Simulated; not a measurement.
# C4H10SeZn: results and run times by method

C4H10SeZn has 16 atoms, and is taken here with a charge of −1 and with spin multiplicity 2. A run at the PBE-QIDH/aug-cc-pVDZ level (277 basis functions) took 12 s, on one NVIDIA H100 GPU and 2 threads of an AMD EPYC 7R13 (Zen 3).

Neighbour distances include: Zn–Se 2.30 Å, C–Se 1.99 Å, Zn–C 1.94 Å, C–C 1.51 Å. Single points, computed with an electronic-structure code. Settings: unrestricted.
- r²SCAN-D3(BJ)-ATM (6-31G, 110 functions): 16 s on 2 threads of an AMD EPYC 7R13 (Zen 3); energy −4338.52285 hartree
- PBE-QIDH (aug-cc-pVDZ, 277 functions; 18 frozen orbitals): 12 s on one NVIDIA H100 GPU and 2 threads of an AMD EPYC 7R13 (Zen 3); energy −4338.12616 hartree

No cost ratio is given, since the runs differ in hardware and settings.

The PBE-QIDH/aug-cc-pVDZ run was launched with `dft run in.yaml --threads 2 --pin off --events-out ev --progress --plain --max-ram 20480MiB --backend cuda --devices 0, --max-vram 18GiB`.

Each time is the wall time of a single run on a host shared with other jobs, which makes it rough. Other jobs may have used the GPU too. The program was a development build of December 2026, and later builds may differ in speed. Unless noted, its times include a search for a lower state from other starts. Results belong to these settings; their convergence is not shown here.
